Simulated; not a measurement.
# How long does HSE06 take for Ca2Sn?

The system is a crystal of composition Ca2Sn. A run at the HSE06 level (12 atoms, 2×4×2 k mesh) took 82 s, on one NVIDIA H100 GPU and 2 threads of an AMD EPYC 7R13 (Zen 3).

Cell: 12 atoms, space group Pnma, edges of 7.909, 5.080 and 9.520 Å, angles of 90°, 31.88 Å³ per atom. Single points with forces, stress and bands on a path, computed with an electronic-structure code. Settings: no spin polarisation. Each run used one NVIDIA H100 GPU and 2 threads of an AMD EPYC 7R13 (Zen 3).
- PBE (plane waves to 420 eV with PAW; 4×6×4 mesh; also fields on a grid): 8.6 s; gap 0.05 eV, pressure 0.4 GPa, largest force 0.042 eV/Å
- r²SCAN (plane waves to 500 eV with PAW; 4×6×4 mesh): 8.2 s; gap 0.28 eV, pressure 0.0 GPa, largest force 0.006 eV/Å
- HSE06 (plane waves to 420 eV with PAW; 2×4×2 mesh): 82 s; gap 0.37 eV, pressure 0.3 GPa, largest force 0.024 eV/Å

No ratio to PBE is drawn for r²SCAN or HSE06, since the runs differ in settings.

Starting cell: 12 atoms, space group Pnma, edges of 7.944, 5.067 and 9.560 Å, angles of 90°, 32.07 Å³ per atom. Relaxations of cell and atoms, run with an electronic-structure code. Settings: a 6×8×4 k mesh; no spin polarisation.
- PBE (plane waves to 420 eV with PAW): 3.0 min on 8 threads of an Arm Neoverse N1; relaxed volume 32.09 Å³/atom, gap 0.09 eV
- r²SCAN (plane waves to 500 eV with PAW): 2.8 min on 4 threads of an Arm Neoverse V2; relaxed volume 31.93 Å³/atom, gap 0.34 eV

No ratio is drawn from the two times, since the runs differ in hardware and settings.

The r²SCAN (relaxation) run was launched with `dft run input.yaml --threads 4 --pin off --max-ram 8192MiB --backend cpu --events-out ev --progress --plain --runs-dir out`.

Times are wall-clock times, each measured once on a shared host, where other jobs can slow it. Other jobs may have used the GPU too. The program was a development build of December 2026, and later builds may differ in speed. Gaps are read on the k mesh, which can miss the band edges. Results belong to these settings; their convergence is not shown here.
